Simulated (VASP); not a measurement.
The cost of calculations on Cd3Pb4Te

The system is a crystal of composition Cd3Pb4Te. A run at the r²SCAN level (8 atoms, 6×6×6 k mesh) finished in 15 min in VASP, with 1 MPI rank on an Intel Xeon.

Cell: 8 atoms, space group Im-3m, edges of 6.736 Å, angles of 109.5°, 29.41 Å³ per atom. Single points, run with VASP 6.6.1. Settings: a 6×6×6 k mesh; no spin polarisation. Each one ran with 1 MPI rank on an Intel Xeon.

Method  Basis                       Gap (eV)  Pressure (GPa)  Wall time  Notes
PBE     PAW (Cd, Pb_d, Te), 500 eV  none      0.0             3.1 min    also fields on a grid
r²SCAN  PAW (Cd, Pb_d, Te), 550 eV  none      −1.1            15 min

No ratio is drawn from the two times, since the runs differ in settings. The time of r²SCAN includes a first step with PBE, which took 4.0 min.

Each step of the r²SCAN run was launched with:
    mpirun -np 1 vasp_std > vasp.out

Times are wall-clock times, each measured once on a shared host, where other jobs can slow it. Results belong to these settings; their convergence is not shown here.
